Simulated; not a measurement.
C2H8O2Si at 11 levels of theory: results, times and hardware

C2H8O2Si (SMILES C[SiH](O)CO) has 13 atoms, and is taken here as neutral and with spin multiplicity 1. A run at the CCSD(T)/def2-TZVPP level (278 basis functions) needed 4.7 min, on 4 threads of an Arm Neoverse V2.

Neighbour distances include: Si–O 1.65 Å, Si–C 1.86 to 1.89 Å, C–O 1.43 Å, Si–H 1.50 Å. Single points, computed with an electronic-structure code. Each run used 4 threads of an Arm Neoverse V2.

Method     Basis                       Energy (hartree)  Correlation energy (hartree)  HOMO–LUMO gap (eV)  Dipole (D)  Wall time  Notes
BLYP-D4    def2-TZVPP (278 functions)  −521.06869        –                             5.47                –           2.5 s
revPBE-D4  def2-TZVPP (278 functions)  −521.01711        –                             5.56                –           2.5 s
B97M-V     def2-TZVPP (278 functions)  −521.00960        –                             6.19                –           11 s
r²SCAN     def2-TZVPP (278 functions)  −520.97865        –                             –                   1.36        6.0 s      also forces
BHLYP-D4   def2-TZVPP (278 functions)  −521.01430        –                             10.10               –           3.9 s
HSE06-D4   def2-TZVPP (278 functions)  −520.73469        –                             7.13                –           4.0 s
PBE0-D4    def2-TZVPP (278 functions)  −520.75371        –                             7.91                –           3.6 s
B2PLYP     def2-TZVPP (278 functions)  −520.83435        –                             –                   –           7.0 s      9 frozen orbitals
MP2        def2-QZVPP (538 functions)  −520.26664        −1.03067                      –                   –           32 s       9 frozen orbitals
RPA@PBE    def2-TZVPP (278 functions)  −520.71861        −1.56151                      –                   –           7.5 s      9 frozen orbitals
CCSD(T)    def2-TZVPP (278 functions)  −520.25289        −1.03734                      –                   –           4.7 min    9 frozen orbitals

On like hardware and at like settings, B2PLYP/def2-TZVPP took about 2.8 times as long as BLYP-D4/def2-TZVPP, RPA@PBE/def2-TZVPP about 3.0 times and CCSD(T)/def2-TZVPP about 110 times. No ratio to BLYP-D4/def2-TZVPP is drawn for r²SCAN/def2-TZVPP or MP2/def2-QZVPP, since the runs differ in settings.

The CCSD(T)/def2-TZVPP run was launched with:
    dft run in.yaml --threads 4 --pin off --events-out ev --progress --plain --max-ram 10444MiB

Each time is the wall time of a single run on a host shared with other jobs, which makes it rough. The times of the program are those of a development build of December 2026. Unless noted, its times include a search for a lower state from other starts. The results hold for the settings shown, and need not be converged.
